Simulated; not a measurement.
# CHFGeO at 2 levels of theory: results, times and hardware

CHFGeO (SMILES F[CH]1[O+]=[Ge]1) has 5 atoms, and is taken here with a charge of +1 and with spin multiplicity 2. A run at the r²SCAN-D4/def2-SVP level (79 basis functions) needed 5.4 s, on 1 thread of an Intel Xeon at 2.5 GHz (Skylake/Cascade Lake). Every run below took under ten seconds.

Neighbour distances include: Ge–O 1.83 Å, Ge–C 2.31 Å, C–F 1.32 Å, C–O 1.31 Å. Single points, computed with an electronic-structure code. Settings: unrestricted. Each one ran with 1 thread of an Intel Xeon at 2.5 GHz (Skylake/Cascade Lake).

| Method | Basis | Energy (hartree) | Wall time | Notes |
| --- | --- | --- | --- | --- |
| r²SCAN-D4 | def2-SVP (79 functions) | −2289.89894 | 5.4 s | no search from other starts |
| HF | STO-3G (34 functions) | −2261.35358 | 2.3 s |  |

No cost ratio is given, since the runs differ in settings.

The r²SCAN-D4/def2-SVP run was launched with `dft run input.yaml --threads 1 --pin off --max-ram 2610MiB --events-out events.jsonl --progress --plain --runs-dir runs`.

Times are wall-clock times, each measured once on a shared host, where other jobs can slow it. The times of the program are those of a development build of December 2026. Unless noted, its times include a search for a lower state from other starts. The results hold for the settings shown, and need not be converged.
